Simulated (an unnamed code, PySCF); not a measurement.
# C3H4F2O at 4 levels of theory: results, times and hardware

C3H4F2O (SMILES O=CC(F)CF) has 10 atoms, and is taken here as neutral and with spin multiplicity 1. An NMR calculation at the PBE0/pcSseg-1 level (122 basis functions) needed 11 s in PySCF, on 1 thread of an Arm Neoverse V2.

Neighbour distances: C–F 1.37 Å, C–O 1.19 Å, C–C 1.52 to 1.53 Å, C–H 1.09 to 1.10 Å. NMR calculations, computed with PySCF 2.14.0 (with in-house routines). Settings: density fitting.

| Method | Basis | Mean C shielding (ppm) | Mean H shielding (ppm) | HOMO–LUMO gap (eV) | Wall time | Hardware | Notes |
| --- | --- | --- | --- | --- | --- | --- | --- |
| LDA | IGLO-II (156 functions) | 42.3 | 25.05 | 3.69 | 18 s | 1 thread, Arm Neoverse N1 | also field gradients and a triplet excitation |
| B3LYP | 6-31G (62 functions) | 70.8 | 26.53 | 6.08 | 9.1 s | 1 thread, Arm Neoverse N1 | also fields on a grid |
| PBE0 | pcSseg-1 (122 functions) | 53.7 | 25.36 | 6.66 | 11 s | 1 thread, Arm Neoverse V2 | also field gradients and fields on a grid |

No ratio to LDA/IGLO-II is drawn for B3LYP/6-31G or PBE0/pcSseg-1, since the runs differ in hardware or settings.

Another geometry was used too. Neighbour distances: C–F 1.37 to 1.38 Å, C–O 1.19 Å, C–C 1.52 to 1.53 Å, C–H 1.09 to 1.10 Å. Single point, computed with the unnamed code. Settings: def2-SVP (104 functions); no search from other starts; r²SCAN-D4. Result: energy −391.10960 hartree.

The r²SCAN-D4/def2-SVP run was launched with `dft run input.yaml --threads 2 --pin off --max-ram 4350MiB --events-out events.jsonl --progress --plain --runs-dir runs`.

Each time is the wall time of a single run on a shared host, where other jobs can slow it. Results belong to these settings; their convergence is not shown here.
